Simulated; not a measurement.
What PBE and CCSD(T) cost for C2H9BSn

C2H9BSn (SMILES C[B](C)[SnH3]) has 13 atoms, and is taken here as neutral and with spin multiplicity 1. A run at the CCSD(T)/def2-TZVPP level (269 basis functions) finished in 3.5 min, on 4 threads of an Arm Neoverse V2. Every run below took under five minutes.

Neighbour distances: B–Sn 2.27 Å, B–C 1.56 Å, Sn–H 1.71 Å, C–H 1.09 to 1.10 Å. Single points, run with an electronic-structure code. Settings: core potential. Each run used 4 threads of an Arm Neoverse V2.

Method     Basis                       Energy (hartree)  Correlation energy (hartree)  HOMO–LUMO gap (eV)  Dipole (D)  Wall time  Notes
PBE-D4     def2-TZVPP (269 functions)  −320.62257        –                             3.81                2.11        2.3 s      also forces
r²SCAN-D4  def2-TZVPP (269 functions)  −320.80010        –                             4.35                2.12        4.3 s      also forces
PBE0-D4    def2-TZVPP (269 functions)  −320.66136        –                             5.85                –           2.6 s
ωB97M-V    def2-TZVPP (269 functions)  −320.66132        –                             9.88                2.07        11 s       also forces
ωB97X-V    def2-TZVPP (269 functions)  −320.74469        –                             10.26               –           7.5 s
B2PLYP     def2-TZVPP (269 functions)  −320.46555        –                             –                   –           5.0 s      7 frozen orbitals
MP2        def2-QZVPP (523 functions)  −320.06801        −1.03885                      –                   –           22 s       7 frozen orbitals
CCSD(T)    def2-TZVPP (269 functions)  −319.89582        −0.87334                      –                   –           3.5 min    7 frozen orbitals

With matching settings and hardware, r²SCAN-D4/def2-TZVPP took about 1.9 times as long as PBE-D4/def2-TZVPP, and ωB97M-V/def2-TZVPP about 4.6 times. No ratio to PBE-D4/def2-TZVPP is drawn for the other higher levels, since the runs differ in settings.

The CCSD(T)/def2-TZVPP run was launched with:
    dft run in.yaml --threads 4 --pin off --events-out ev --progress --plain --max-ram 10444MiB

Times are wall-clock times, each measured once on a host shared with other jobs, which makes it rough. The times of the program are those of a development build of December 2026. Unless noted, its times include a search for a lower state from other starts. The results hold for the settings shown, and need not be converged.
